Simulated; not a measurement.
# CuI2: results and run times by method

The system is a crystal of composition CuI2. A relaxation of cell and atoms at the r²SCAN level (6 atoms, 8×8×8 k mesh) needed 2.6 min, on 1 thread of a virtual AMD Turin (Zen 5). Every run below took under five minutes.

Starting cell: 6 atoms, space group Fd-3m, edges of 7.044 Å, angles of 60°, 41.18 Å³ per atom. Relaxations of cell and atoms, computed with an electronic-structure code. Settings: an 8×8×8 k mesh; no spin polarisation.
- PBE (plane waves to 420 eV with PAW): 79 s on 1 thread of an Intel Xeon Platinum 8581C (Emerald Rapids); relaxed volume 37.76 Å³/atom, no gap
- r²SCAN (plane waves to 500 eV with PAW): 2.6 min on 1 thread of a virtual AMD Turin (Zen 5); relaxed volume 38.14 Å³/atom, no gap

No cost ratio is given, since the runs differ in hardware and settings.

The r²SCAN run was launched with `dft run input.yaml --threads 1 --pin off --max-ram 3072MiB --backend cpu --events-out ev --progress --plain --runs-dir out`.

Each time is the wall time of a single run on a shared host, where other jobs can slow it. The program was a development build of December 2026, and later builds may differ in speed. The results hold for the settings shown, and need not be converged.
